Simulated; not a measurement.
# What PBE and HSE06 cost for Si8Se9

Si8Se9 has 17 atoms, and is taken here with a charge of −1 and with spin multiplicity 2. A run at the HSE06-D4/def2-SVP level (432 basis functions) took 17 s, on one NVIDIA H100 GPU and 2 threads of an AMD EPYC 7R13 (Zen 3), building on an earlier run.

Neighbour distances: Si–Se 2.11 to 2.58 Å, Si–Si 2.34 to 2.46 Å. Single points, run with an electronic-structure code. Settings: unrestricted.
- PBE-D4 (def2-SVP, 432 functions; density fitting; started from an earlier run): 28 s on one NVIDIA H100 GPU and 2 threads of an AMD EPYC 7R13 (Zen 3); energy −23922.81736 hartree
- r²SCAN-D4 (def2-SVP, 432 functions; no search from other starts; density fitting; started from an earlier run): 16 s on one NVIDIA H100 GPU and 2 threads of an AMD EPYC 7R13 (Zen 3); energy −23926.89416 hartree
- HF (STO-3G, 234 functions; no search from other starts): 2.6 min on 2 threads of an AMD EPYC 7R13 (Zen 3); energy −23647.18279 hartree
- HSE06-D4 (def2-SVP, 432 functions; no search from other starts; density fitting; started from an earlier run): 17 s on one NVIDIA H100 GPU and 2 threads of an AMD EPYC 7R13 (Zen 3); energy −23923.64990 hartree
- PBE0-D4 (def2-SVP, 432 functions; no search from other starts; density fitting; started from an earlier run): 15 s on one NVIDIA H100 GPU and 2 threads of an AMD EPYC 7R13 (Zen 3); energy −23923.66595 hartree

No ratio to PBE-D4/def2-SVP is drawn for r²SCAN-D4/def2-SVP, HSE06-D4/def2-SVP or PBE0-D4/def2-SVP, since the runs differ in settings.

The HSE06-D4/def2-SVP run was launched with `dft run in.yaml --threads 2 --pin off --events-out ev --progress --plain --max-ram 32768MiB --backend cuda --devices 0, --max-vram 18GiB`.

Times are wall-clock times, each measured once on a shared host, where other jobs can slow it. Other jobs may have used the GPU too. The program was a development build of December 2026, and later builds may differ in speed. Unless noted, its times include a search for a lower state from other starts. Results belong to these settings; their convergence is not shown here.
